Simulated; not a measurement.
How long does CCSD(T) take for C3H8Si2?

C3H8Si2 (SMILES C#C[SiH2][SiH2]C) has 13 atoms, and is taken here as neutral and with spin multiplicity 1. A run at the CCSD(T)/def2-TZVPP level (289 basis functions) finished in 2.6 min, on 4 threads of an AMD EPYC 7B13 (Zen 3). Every run below took under five minutes.

Neighbour distances include: Si–Si 2.34 Å, Si–C 1.83 to 1.87 Å, C–C 1.21 Å, Si–H 1.49 Å. Single points, computed with an electronic-structure code. Hardware for each run: 4 threads of an AMD EPYC 7B13 (Zen 3).

Method     Basis                       Energy (hartree)  Correlation energy (hartree)  HOMO–LUMO gap (eV)  Dipole (D)  Wall time  Notes
PBE-D4     def2-TZVPP (289 functions)  −697.66201        –                             5.42                1.13        2.6 s      also forces
r²SCAN-D4  def2-TZVPP (289 functions)  −697.99662        –                             5.87                1.16        4.6 s      also forces
PBE0-D4    def2-TZVPP (289 functions)  −697.73541        –                             7.42                –           3.7 s
ωB97M-V    def2-TZVPP (289 functions)  −698.01235        –                             11.30               1.10        11 s       also forces
ωB97X-V    def2-TZVPP (289 functions)  −697.99711        –                             11.75               –           8.0 s
B2PLYP     def2-TZVPP (289 functions)  −697.77156        –                             –                   –           6.5 s      13 frozen orbitals
MP2        def2-QZVPP (551 functions)  −696.94469        −0.77631                      –                   –           27 s       13 frozen orbitals
CCSD(T)    def2-TZVPP (289 functions)  −696.96693        −0.82141                      –                   –           2.6 min    13 frozen orbitals

At the same numerical settings on the same kind of machine, r²SCAN-D4/def2-TZVPP took about 1.8 times as long as PBE-D4/def2-TZVPP, and ωB97M-V/def2-TZVPP about 4.3 times. No ratio to PBE-D4/def2-TZVPP is drawn for the other higher levels, since the runs differ in settings.

The CCSD(T)/def2-TZVPP run was launched with:
    dft run in.yaml --threads 4 --pin off --events-out ev --progress --plain --max-ram 10444MiB

Each time is the wall time of a single run on a shared host, where other jobs can slow it. The times of the program are those of a development build of December 2026. Unless noted, its times include a search for a lower state from other starts. The results hold for the settings shown, and need not be converged.
